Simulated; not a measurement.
# How long does CCSD(T) take for CBFS?

CBFS (SMILES FB=C=S) has 4 atoms, and is taken here as neutral and with spin multiplicity 1. A run at the CCSD(T)/def2-TZVPP level (135 basis functions) needed 5.7 s, on 2 threads of an Arm Neoverse V1.

Neighbour distances: C–S 1.60 Å, B–F 1.29 Å, B–C 1.36 Å. Single points, computed with an electronic-structure code. Each one ran with 2 threads of an Arm Neoverse V1.

| Method | Basis | Energy (hartree) | Wall time | Notes |
| --- | --- | --- | --- | --- |
| r²SCAN-D4 | def2-SVP (60 functions) | −560.56320 | 6.3 s | no search from other starts |
| HF | STO-3G (24 functions) | −552.88254 | 0.52 s |  |

No ratio is drawn from the two times, since the runs differ in settings.

Another geometry was used too. Neighbour distances: C–S 1.57 Å, B–F 1.29 Å, B–C 1.37 Å. Single point, computed with an electronic-structure code. Settings: def2-TZVPP (135 functions). CCSD(T) (8 frozen orbitals) took 5.7 s on 2 threads of an Arm Neoverse V1. Result: energy −560.22723 hartree, correlation energy −0.69580 hartree.

Neighbour distances: C–S 1.57 Å, B–F 1.29 Å, B–C 1.37 Å. Single point, computed with an electronic-structure code. Settings: def2-TZVPD (160 functions). PBE0 took 2.5 s on 2 threads of an Arm Neoverse V1. Result: energy −560.68472 hartree.

The CCSD(T)/def2-TZVPP run was launched with `dft run input.yaml --threads 2 --pin off --max-ram 4350MiB --events-out events.jsonl --progress --plain --runs-dir runs`.

Times are wall-clock times, each measured once on a shared host, where other jobs can slow it. The program was a development build of December 2026, and later builds may differ in speed. Unless noted, its times include a search for a lower state from other starts. The results hold for the settings shown, and need not be converged.
